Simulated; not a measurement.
# How long does HSE06 take for VMo23S48?

The system is a supercell of composition VMo23S48 with a charge of −1 per cell. A run at the HSE06 level (72 atoms, 1×1×1 shifted k mesh) needed 23 s, on one NVIDIA H100 GPU and 4 threads of an AMD EPYC 7R13 (Zen 3), building on an earlier run. Every run below took under a minute.

Cell: 72 atoms, edges of 10.816, 10.816 and 12.083 Å, angles of 90°, 90° and 120°, 17.00 Å³ per atom. Single points with forces, run with an electronic-structure code. Settings: no spin polarisation. Each one ran with one NVIDIA H100 GPU and 4 threads of an AMD EPYC 7R13 (Zen 3).
- PBE (plane waves to 420 eV with PAW (an earlier set); 2×2×2 shifted mesh; started from an earlier run; also populations and analysis of states): 8.2 s; gap 1.10 eV, largest force 0.051 eV/Å
- r²SCAN (plane waves to 500 eV with PAW (an earlier set); 1×1×1 shifted mesh): 5.0 s; gap 1.70 eV, largest force 0.205 eV/Å
- HSE06 (plane waves to 420 eV with PAW (an earlier set); 1×1×1 shifted mesh; started from an earlier run; also populations and analysis of states): 23 s; gap 2.18 eV, largest force 0.555 eV/Å

No ratio to PBE is drawn for r²SCAN or HSE06, since the runs differ in settings.

Times are wall-clock times, each measured once on a host shared with other jobs, which makes it rough. Other jobs may have used the GPU too. The program was a development build of December 2026, and later builds may differ in speed. Gaps lie between the cell's highest filled and lowest empty level on the k mesh. The results hold for the settings shown, and need not be converged.
